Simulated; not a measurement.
# CHFGeSi: results and run times by method

CHFGeSi has 5 atoms, and is taken here as neutral and with spin multiplicity 1. A run at the CCSD(T)/def2-TZVP level (153 basis functions) took 95 s, on 1 thread of an AMD EPYC 7R43 (Zen 3). Every run below took under five minutes.

Neighbour distances: Ge–C 1.80 Å, Si–F 1.64 Å, Si–C 1.88 Å, C–H 1.10 Å. Single points, run with an electronic-structure code. Each one ran with 1 thread of an AMD EPYC 7R43 (Zen 3).
- PBE0 (def2-TZVPD, 183 functions; also forces): 12 s; energy −2504.56270 hartree, HOMO–LUMO gap 3.44 eV, dipole 3.33 D
- CCSD(T) (def2-TZVP, 153 functions; 16 frozen orbitals): 95 s; energy −2503.00469 hartree, correlation energy −0.77318 hartree

No ratio is drawn from the two times, since the runs differ in settings.

The CCSD(T)/def2-TZVP run was launched with `dft run input.yaml --threads 1 --pin off --max-ram 2610MiB --events-out events.jsonl --progress --plain --runs-dir runs`.

Times are wall-clock times, each measured once on a shared host, where other jobs can slow it. The times of the program are those of a development build of December 2026. Unless noted, its times include a search for a lower state from other starts. Results belong to these settings; their convergence is not shown here.
